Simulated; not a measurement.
# Timings for C2H11GaSi2: LDA, CCSD(T) and more

C2H11GaSi2 (SMILES C[SiH2][CH2][GaH][SiH3]) has 16 atoms, and is taken here as neutral and with spin multiplicity 1. A run at the CCSD(T)/def2-TZVPP level (348 basis functions) needed 21 s, on one NVIDIA H100 GPU and 2 threads of an AMD EPYC 7R13 (Zen 3). Every run below took under a minute.

Neighbour distances include: Ga–Si 2.42 Å, Ga–C 1.97 Å, Si–C 1.87 Å, Ga–H 1.58 Å. Single points, computed with an electronic-structure code. Each run used one NVIDIA H100 GPU and 2 threads of an AMD EPYC 7R13 (Zen 3).

| Method | Basis | Energy (hartree) | Correlation energy (hartree) | HOMO–LUMO gap (eV) | Dipole (D) | Wall time | Notes |
| --- | --- | --- | --- | --- | --- | --- | --- |
| LDA | def2-TZVPP (348 functions) | −2580.55033 | – | 3.53 | – | 10 s |  |
| BLYP-D4 | def2-TZVPP (348 functions) | −2586.74654 | – | 3.62 | – | 10 s |  |
| B97M-V | def2-TZVPP (348 functions) | −2586.21153 | – | 4.01 | – | 9.0 s |  |
| r²SCAN-D4 | def2-TZVPP (348 functions) | −2586.60787 | – | 4.11 | 0.81 | 10 s | also forces |
| HSE06-D4 | def2-TZVPP (348 functions) | −2586.11012 | – | 4.76 | – | 5.5 s |  |
| LC-ωPBE | def2-TZVPP (348 functions) | −2586.24592 | – | 10.13 | – | 7.5 s |  |
| PBE0-D4 | def2-TZVPP (348 functions) | −2586.13077 | – | 5.52 | – | 9.5 s |  |
| B2PLYP | def2-TZVPP (348 functions) | −2586.02653 | – | – | – | 13 s | 21 frozen orbitals |
| MP2 | def2-QZVPP (673 functions) | −2584.50564 | −1.13450 | – | – | 16 s | 21 frozen orbitals |
| RPA@PBE | def2-TZVPP (348 functions) | −2584.72323 | −1.49580 | – | – | 6.0 s | 21 frozen orbitals |
| CCSD(T) | def2-TZVPP (348 functions) | −2584.25849 | −0.94928 | – | – | 21 s | 21 frozen orbitals |

No ratio to LDA/def2-TZVPP is drawn for the higher levels, because of different settings or a GPU on a shared host. A busy host probably lengthened several of these runs.

The CCSD(T)/def2-TZVPP run was launched with `dft run in.yaml --threads 2 --pin off --events-out ev --progress --plain --max-ram 32768MiB --backend cuda --devices 0, --max-vram 18GiB`.

Each time is the wall time of a single run on a shared host, where other jobs can slow it. Other jobs may have used the GPU too. The program was a development build of December 2026, and later builds may differ in speed. Unless noted, its times include a search for a lower state from other starts. Results belong to these settings; their convergence is not shown here.
